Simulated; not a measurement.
# What PBE and HSE06 cost for KIr2As2

The system is a crystal of composition KIr2As2. A run at the HSE06 level (5 atoms, 6×6×6 k mesh) took 2.3 min, on 4 threads of an Arm Neoverse V1. Every run below took under five minutes.

Cell: 5 atoms, space group I4/mmm, edges of 7.225 Å, angles of 147.5°, 147.5° and 46.7°, 21.74 Å³ per atom. Single points with forces, stress and populations, run with an electronic-structure code. Settings: plane waves to 420 eV with PAW; a 6×6×6 k mesh; no spin polarisation. Hardware for each run: 4 threads of an Arm Neoverse V1.
- PBE (also fields on a grid): 3.8 s; no gap, pressure 0.9 GPa, largest force 0.021 eV/Å
- HSE06 (also DOS and fields on a grid): 2.3 min; no gap, pressure −3.5 GPa, largest force 0.804 eV/Å
- PBE0 (also DOS): 2.4 min; no gap, pressure −3.5 GPa, largest force 0.790 eV/Å

No ratio to PBE is drawn for HSE06 or PBE0, since the runs differ in settings.

The HSE06 run was launched with `dft run input.yaml --threads 4 --pin off --max-ram 8192MiB --backend cpu --events-out ev --progress --plain --runs-dir out`.

Times are wall-clock times, each measured once on a shared host, where other jobs can slow it. The times of the program are those of a development build of December 2026. Results belong to these settings; their convergence is not shown here.
